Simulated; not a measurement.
What RPBE and B97 cost for CH7BSSi

CH7BSSi has 11 atoms, and is taken here with a charge of −1 and with spin multiplicity 2. A run at the B97/cc-pVTZ-DK level (226 basis functions) finished in 68 s, on 2 threads of an Arm Neoverse V2. Every run below took under five minutes.

Neighbour distances include: Si–S 2.15 Å, B–Si 2.02 Å, B–C 1.55 Å, S–H 1.34 Å. Single points, computed with an electronic-structure code. Settings: unrestricted. Each run used 2 threads of an Arm Neoverse V2.

Method  Basis                         Energy (hartree)  Wall time  Notes
RPBE    ANO-RCC-VTZP (226 functions)  −756.59624        25 s       also forces
B97     cc-pVTZ-DK (226 functions)    −756.51834        68 s

No ratio is drawn from the two times, since the runs differ in settings.

The B97/cc-pVTZ-DK run was launched with:
    dft run in.yaml --threads 2 --pin off --events-out ev --progress --plain --max-ram 4352MiB

Times are wall-clock times, each measured once on a shared host, where other jobs can slow it. The times of the program are those of a development build of December 2026. Unless noted, its times include a search for a lower state from other starts. Results belong to these settings; their convergence is not shown here.
